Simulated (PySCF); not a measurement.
# How long does PBE0 take for C6H8O2?

C6H8O2 (SMILES O=COCC1=CCC1) has 16 atoms, and is taken here as neutral and with spin multiplicity 1. An NMR calculation at the PBE0/pcSseg-1 level (176 basis functions) finished in 44 s in PySCF, on 1 thread of an Arm Neoverse N1.

Neighbour distances: C–O 1.19 to 1.43 Å, C–C 1.33 to 1.55 Å, C–H 1.07 to 1.10 Å. NMR calculations, computed with PySCF 2.14.0 (with in-house routines). Settings: density fitting. Each run used 1 thread of an Arm Neoverse N1.

| Method | Basis | Mean C shielding (ppm) | Mean H shielding (ppm) | HOMO–LUMO gap (eV) | Wall time | Notes |
| --- | --- | --- | --- | --- | --- | --- |
| BP86 | 3-21G (88 functions) | 123.1 | 28.70 | 5.48 | 19 s |  |
| PBE0 | pcSseg-1 (176 functions) | 90.5 | 27.46 | 7.43 | 44 s | also field gradients |

No cost ratio is given, since the runs differ in settings.

Each time is the wall time of a single run on a host shared with other jobs, which makes it rough. Results belong to these settings; their convergence is not shown here.
